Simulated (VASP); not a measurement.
# What LDA and r²SCAN cost for C

The system is a crystal of composition C. A relaxation of cell and atoms at the r²SCAN level (8 atoms, 6×6×10 k mesh) finished in 11 min in VASP, with 1 MPI rank on an Intel Xeon.

Starting cell: 8 atoms, space group Cmmm, edges of 4.845, 4.845 and 2.500 Å, angles of 90°, 90° and 128.2°, 5.76 Å³ per atom. Relaxations of cell and atoms, run with VASP 6.6.1. Settings: plane waves to 600 eV with PAW (C); a 6×6×10 k mesh; no spin polarisation.

| Method | Relaxed volume (Å³/atom) | Gap (eV) | Wall time | Hardware |
| --- | --- | --- | --- | --- |
| LDA | 5.67 | 3.05 | 4.0 min | 1 MPI rank, AMD EPYC (Zen 5) |
| r²SCAN | 5.81 | 3.53 | 11 min | 1 MPI rank, Intel Xeon |

No ratio is drawn from the two times, since the runs differ in hardware and settings. The cell relaxes to 5.81 Å³ per atom with r²SCAN, against 5.67 with LDA. The time of r²SCAN includes a first step with PBE, which took 32 s.

Each step of the r²SCAN run was launched with `mpirun -np 1 vasp_std > vasp.out`.

Times are wall-clock times, each measured once on a host shared with other jobs, which makes it rough. Gaps are read on the k mesh, which can miss the band edges. Results belong to these settings; their convergence is not shown here.
